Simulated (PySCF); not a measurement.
# What BP86 and PBE0 cost for C8H9N

C8H9N (SMILES C#CC1CCCC1C#N) has 18 atoms, and is taken here as neutral and with spin multiplicity 1. A TDDFT calculation at the PBE0/def2-SVPD level (252 basis functions) finished in 1.7 min in PySCF, on 1 thread of an Arm Neoverse N1. Every run below took under five minutes.

Neighbour distances: C–N 1.14 Å, C–C 1.20 to 1.56 Å, C–H 1.05 to 1.10 Å. TDDFT calculations with polarisability, run with PySCF 2.14.0 (with in-house routines). Settings: density fitting. Hardware for each run: 1 thread of an Arm Neoverse N1.

| Method | Basis | Lowest singlet excitation (eV) | HOMO–LUMO gap (eV) | Wall time | Notes |
| --- | --- | --- | --- | --- | --- |
| BP86 | IGLO-II (252 functions) | 6.36 | 6.31 | 84 s | 6 singlets |
| PBE0 | def2-SVPD (252 functions) | 6.63 | 8.29 | 1.7 min | 6 singlets and 2 triplets |
| X3LYP | def2-SVPD (252 functions) | 6.57 | 7.84 | 58 s | 3 singlets and 5 triplets; Tamm–Dancoff |

No ratio to BP86/IGLO-II is drawn for PBE0/def2-SVPD or X3LYP/def2-SVPD, since the runs differ in settings.

Times are wall-clock times, each measured once on a shared host, where other jobs can slow it. The results hold for the settings shown, and need not be converged.
